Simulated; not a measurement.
# The cost of calculations on C5H3N3O

C5H3N3O (SMILES N#Cn1cnc(C=O)c1) has 12 atoms, and is taken here as neutral and with spin multiplicity 1. A run at the r²SCAN-D4/def2-SVP level (141 basis functions) finished in 4.2 s, on 2 threads of an Arm Neoverse V2. Every run below took under ten seconds.

Neighbour distances: C–O 1.20 Å, C–N 1.14 to 1.39 Å, C–C 1.37 to 1.46 Å, C–H 1.07 to 1.10 Å. Single points, computed with an electronic-structure code. Hardware for each run: 2 threads of an Arm Neoverse V2.

| Method | Basis | Energy (hartree) | HOMO–LUMO gap (eV) | Wall time | Notes |
| --- | --- | --- | --- | --- | --- |
| r²SCAN-D4 | def2-SVP (141 functions) | −431.20571 | 3.46 | 4.2 s | no search from other starts |
| HF | STO-3G (48 functions) | −423.74096 | – | 0.37 s |  |

No ratio is drawn from the two times, since the runs differ in settings.

The r²SCAN-D4/def2-SVP run was launched with `dft run input.yaml --threads 2 --pin off --max-ram 5220MiB --events-out events.jsonl --progress --plain --runs-dir runs`.

Times are wall-clock times, each measured once on a host shared with other jobs, which makes it rough. The times of the program are those of a development build of December 2026. Unless noted, its times include a search for a lower state from other starts. The results hold for the settings shown, and need not be converged.
